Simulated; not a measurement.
How long does CCSD(T) take for CuHO?

CuHO has 3 atoms, and is taken here as neutral and with spin multiplicity 5, which need not be its ground state. A run at the CCSD(T)/def2-QZVPP level (187 basis functions) took 28 s, on one NVIDIA H100 GPU and 2 threads of an AMD EPYC 7R13 (Zen 3).

Neighbour distances: Cu–O 1.79 Å, O–H 0.96 Å. Single points, computed with an electronic-structure code.

Method    Basis                       Energy (hartree)  Correlation energy (hartree)  Wall time  Hardware                                            Notes
PBE       def2-SVP (50 functions)     −1715.36168       –                             17 s       1 thread, Arm Neoverse V1                           unrestricted
r²SCAN    def2-SVP (50 functions)     −1715.64604       –                             45 s       1 thread, Arm Neoverse V1                           unrestricted
HF        def2-SVP (50 functions)     −1713.84633       –                             8.0 s      1 thread, Arm Neoverse V1                           unrestricted
B3LYP     def2-SVP (50 functions)     −1715.73134       –                             14 s       1 thread, Arm Neoverse V1                           unrestricted
PBE0      def2-SVP (50 functions)     −1715.36465       –                             7.0 s      1 thread, Arm Neoverse V1                           unrestricted
ωB97M-V   def2-SVP (50 functions)     −1715.55823       –                             31 s       1 thread, Arm Neoverse V1                           unrestricted
B2PLYP    def2-SVP (50 functions)     −1715.27286       –                             12 s       1 thread, Arm Neoverse V1                           10 frozen orbitals; unrestricted
MP2       def2-SVP (50 functions)     −1714.27259       −0.43343                      27 s       1 thread, Arm Neoverse V1                           6 frozen orbitals; restricted open-shell
RPA@PBE   def2-SVP (50 functions)     −1714.38483       −0.71098                      19 s       1 thread, Arm Neoverse V1                           10 frozen orbitals; unrestricted
CCSD(T)   def2-SVP (50 functions)     −1714.21970       −0.37337                      68 s       1 thread, Arm Neoverse V1                           10 frozen orbitals; unrestricted
CCSD(T)   def2-QZVPP (187 functions)  −1714.90953       −0.62441                      28 s       1 × NVIDIA H100 + 2 threads, AMD EPYC 7R13 (Zen 3)  10 frozen orbitals; unrestricted
CCSDT(Q)  def2-SVP (50 functions)     −1714.22236       −0.37601                      4.7 min    1 thread, Arm Neoverse V1                           10 frozen orbitals; unrestricted

No ratio to PBE/def2-SVP is drawn for the higher levels, because of different hardware or settings or searches for a lower state. CCSDT(Q)/def2-SVP lies 2.66 millihartree below CCSD(T)/def2-SVP. The T1 diagnostic reaches 0.048, so coupled cluster is less dependable here than usual.

The CCSD(T)/def2-QZVPP run was launched with:
    dft run in.yaml --threads 2 --pin off --events-out ev --progress --plain --max-ram 24576MiB --backend cuda --devices 0, --max-vram 18GiB

Times are wall-clock times, each measured once on a host shared with other jobs, which makes it rough. Other jobs may have used the GPU too. The program was a development build of December 2026, and later builds may differ in speed. Unless noted, its times include a search for a lower state from other starts. Results belong to these settings; their convergence is not shown here.
